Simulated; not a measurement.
Timings for CH5ClOSi2: PBE, CCSD(T) and more

CH5ClOSi2 (SMILES ClC[SiH]1O[SiH2]1) has 10 atoms, and is taken here as neutral and with spin multiplicity 1. A run at the CCSD(T)/def2-TZVPP level (258 basis functions) took 2.6 min, on 4 threads of an Arm Neoverse V1. Every run below took under five minutes.

Neighbour distances include: Si–Si 2.19 Å, C–Cl 1.79 Å, Si–O 1.69 to 1.70 Å, Si–C 1.87 Å. Single points, run with an electronic-structure code. Each run used 4 threads of an Arm Neoverse V1.

Method     Basis                       Energy (hartree)  Correlation energy (hartree)  HOMO–LUMO gap (eV)  Dipole (D)  Wall time  Notes
PBE-D4     def2-TZVPP (258 functions)  −1155.02064       –                             4.04                2.33        2.8 s      also forces
r²SCAN-D4  def2-TZVPP (258 functions)  −1155.49335       –                             4.50                2.48        6.0 s      also forces
B3LYP-D4   def2-TZVPP (258 functions)  −1155.70576       –                             5.59                2.61        6.0 s      also forces
PBE0-D4    def2-TZVPP (258 functions)  −1155.11649       –                             5.98                –           3.8 s
ωB97X-V    def2-TZVPP (258 functions)  −1155.43649       –                             10.27               –           9.0 s
B2PLYP     def2-TZVPP (258 functions)  −1155.17591       –                             –                   –           6.5 s      17 frozen orbitals
MP2        def2-QZVPP (474 functions)  −1154.05019       −0.89947                      –                   –           23 s       17 frozen orbitals
CCSD(T)    def2-TZVPP (258 functions)  −1154.03445       −0.92045                      –                   –           2.6 min    17 frozen orbitals

On like hardware and at like settings, r²SCAN-D4/def2-TZVPP took about 2.1 times as long as PBE-D4/def2-TZVPP, and B3LYP-D4/def2-TZVPP about 2.1 times. No ratio to PBE-D4/def2-TZVPP is drawn for the other higher levels, since the runs differ in settings.

The CCSD(T)/def2-TZVPP run was launched with:
    dft run in.yaml --threads 4 --pin off --events-out ev --progress --plain --max-ram 10444MiB

Times are wall-clock times, each measured once on a shared host, where other jobs can slow it. The times of the program are those of a development build of December 2026. Unless noted, its times include a search for a lower state from other starts. The results hold for the settings shown, and need not be converged.
